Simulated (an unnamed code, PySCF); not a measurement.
# C6H8O2 at 5 levels of theory: results, times and hardware

C6H8O2 (SMILES O=C1C=CC(O)CC1) has 16 atoms, and is taken here as neutral and with spin multiplicity 1. A run at the CCSD(T)/def2-SVP level (152 basis functions) finished in 41 s in the unnamed code, on 4 threads of an Arm Neoverse V2.

Neighbour distances: C–O 1.21 to 1.41 Å, C–C 1.33 to 1.53 Å, O–H 0.96 Å, C–H 1.08 to 1.11 Å. NMR calculations, computed with PySCF 2.14.0 (with in-house routines). Settings: density fitting. Each one ran with 1 thread of an Arm Neoverse V1.
- BLYP (IGLO-II, 224 functions): mean C shielding 71.0 ppm, mean H shielding 28.80 ppm, HOMO–LUMO gap 3.05 eV
- PBE0 (pcSseg-1, 176 functions; also field gradients): mean C shielding 78.7 ppm, mean H shielding 28.21 ppm, HOMO–LUMO gap 5.60 eV

Another geometry was used too. Neighbour distances: C–O 1.22 to 1.41 Å, C–C 1.35 to 1.53 Å, O–H 0.97 Å, C–H 1.09 to 1.11 Å. Single points, run with the unnamed code. Hardware for each run: 4 threads of an Arm Neoverse V2.
- MP2 (def2-TZVPP, 360 functions; 8 frozen orbitals): 9.6 s; energy −383.16078 hartree, correlation energy −1.43661 hartree
- CCSD(T) (def2-SVP, 152 functions; 8 frozen orbitals): 41 s; energy −382.55081 hartree, correlation energy −1.26547 hartree

No cost ratio is given, since the runs differ in settings.

Another geometry was used too. Neighbour distances: C–O 1.21 to 1.42 Å, C–C 1.33 to 1.53 Å, O–H 0.96 Å, C–H 1.08 to 1.10 Å. Single point, run with the unnamed code. Settings: def2-SVP (152 functions); no search from other starts. r²SCAN-D4 took 2.0 s on 4 threads of an Arm Neoverse V2. Result: energy −383.38189 hartree.

The CCSD(T)/def2-SVP run was launched with `dft run input.yaml --threads 4 --pin off --max-ram 7830MiB --events-out events.jsonl --progress --plain --runs-dir runs`.

Times are wall-clock times, each measured once on a shared host, where other jobs can slow it. The unnamed code was a development build of December 2026, and later builds may differ in speed. Unless noted, its times include a search for a lower state from other starts. Results belong to these settings; their convergence is not shown here.
